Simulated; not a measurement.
# Timings for C3H7FOZn: r²SCAN, PBE0 and more

C3H7FOZn (SMILES CC(C)[O][Zn][F]) has 13 atoms, and is taken here as neutral and with spin multiplicity 3, which need not be its ground state. A run at the PBE0/def2-SVPD level (196 basis functions) needed 41 s, on 2 threads of an Arm Neoverse V1.

Neighbour distances include: Zn–F 2.03 Å, Zn–O 2.14 Å, C–O 1.32 Å, C–C 1.53 to 1.54 Å. Single points, run with an electronic-structure code. Settings: unrestricted. Hardware for each run: 2 threads of an Arm Neoverse V1.
- r²SCAN-D4 (def2-SVP, 136 functions; no search from other starts): 8.1 s; energy −2072.28170 hartree
- HF (STO-3G, 50 functions): 11 s; energy −2045.59749 hartree

No cost ratio is given, since the runs differ in settings. ⟨S²⟩ of the unrestricted determinant reaches 3.01, against 2.00 for a pure spin state.

Another geometry was used too. Neighbour distances include: Zn–F 1.74 Å, Zn–O 1.77 Å, C–O 1.40 Å, C–C 1.52 Å. Single point, run with an electronic-structure code. Settings: def2-SVPD (196 functions); unrestricted. PBE0 took 41 s on 2 threads of an Arm Neoverse V1. Result: energy −2071.85110 hartree.

The PBE0/def2-SVPD run was launched with `dft run input.yaml --threads 2 --pin off --max-ram 6090MiB --events-out events.jsonl --progress --plain --runs-dir runs`.

Times are wall-clock times, each measured once on a host shared with other jobs, which makes it rough. The program was a development build of December 2026, and later builds may differ in speed. Unless noted, its times include a search for a lower state from other starts. The results hold for the settings shown, and need not be converged.
